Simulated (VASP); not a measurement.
# The cost of calculations on MgPa

The system is a crystal of composition MgPa. A run at the HSE06 level (2 atoms, 6×6×6 k mesh) finished in 1.7 h in VASP, with 1 MPI rank on an Intel Xeon.

Cell: 2 atoms, space group Pm-3m, edges of 3.795 Å, angles of 90°, 27.33 Å³ per atom. Single points with populations, run with VASP 6.6.1. Settings: spin-polarised. Hardware for each run: 1 MPI rank on an Intel Xeon.
- PBE+U (plane waves to 600 eV with PAW (Mg, Pa); 8×8×8 mesh; U = 3 eV on Pa): 56 s; no gap, pressure −4.8 GPa, net moment 1.03 μB
- HSE06 (plane waves to 520 eV with PAW (Mg, Pa); 6×6×6 mesh; also fields on a grid): 1.7 h; no gap, pressure −6.8 GPa, net moment 0.80 μB

No cost ratio is given, since the runs differ in settings. The time of HSE06 includes a first step with PBE, which took 20 s.

Each step of the HSE06 run was launched with `mpirun -np 1 vasp_std > vasp.out`.

Each time is the wall time of a single run on a shared host, where other jobs can slow it. Results belong to these settings; their convergence is not shown here.
